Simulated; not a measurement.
# EuHg2Tl at 2 levels of theory: results, times and hardware

The system is a crystal of composition EuHg2Tl. A relaxation of cell and atoms at the r²SCAN level (4 atoms, 10×10×10 k mesh) needed 4.2 min, on 1 thread of an Arm Neoverse V1. Every run below took under five minutes.

Starting cell: 4 atoms, space group Fm-3m, edges of 5.325 Å, angles of 60°, 26.69 Å³ per atom. Relaxations of cell and atoms, run with an electronic-structure code. Further output: populations. Settings: a 10×10×10 k mesh; spin-polarised. Each one ran with 1 thread of an Arm Neoverse V1.

| Method | Basis | Relaxed volume (Å³/atom) | Gap (eV) | Net moment (μB) | Wall time |
| --- | --- | --- | --- | --- | --- |
| PBE | PAW, 420 eV | 27.41 | none | 6.99 | 1.7 min |
| r²SCAN | PAW, 500 eV | 26.52 | none | 7.05 | 4.2 min |

No cost ratio is given, since the runs differ in settings.

The r²SCAN run was launched with `dft run input.yaml --threads 1 --pin off --max-ram 2560MiB --backend cpu --events-out ev --progress --plain --runs-dir out`.

Each time is the wall time of a single run on a host shared with other jobs, which makes it rough. The times of the program are those of a development build of December 2026. With spin, its times can include a search for a lower state. Some runs may not have reached the lowest state. The results hold for the settings shown, and need not be converged.
